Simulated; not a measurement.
# Ge2SiH at 2 levels of theory: results, times and hardware

Ge2SiH has 4 atoms, and is taken here with a charge of +1 and with spin multiplicity 1. A run at the CCSD(T)/cc-pVDZ level (77 basis functions) needed 53 s, on 1 thread of an Intel Xeon at 2.5 GHz. Every run below took under five minutes.

Neighbour distances: Ge–Ge 2.55 Å, Ge–Si 2.38 Å, Ge–H 1.75 Å. Single points, run with an electronic-structure code. Settings: cc-pVDZ (77 functions). Each one ran with 1 thread of an Intel Xeon at 2.5 GHz.
- HF (unrestricted): 2.5 min; energy −4439.84478 hartree
- CCSD(T) (33 frozen orbitals): 53 s; energy −4440.11608 hartree, correlation energy −0.29666 hartree

No cost ratio is given, since the runs differ in settings. ⟨S²⟩ of the unrestricted determinant reaches 1.05, against 0.00 for a pure spin state. A busy host probably lengthened the runs of HF and CCSD(T).

The CCSD(T) run was launched with `dft run in.yaml --threads 1 --pin off --events-out ev --progress --plain --max-ram 2393MiB`.

Each time is the wall time of a single run on a host shared with other jobs, which makes it rough. The times of the program are those of a development build of December 2026. Unless noted, its times include a search for a lower state from other starts. The results hold for the settings shown, and need not be converged.
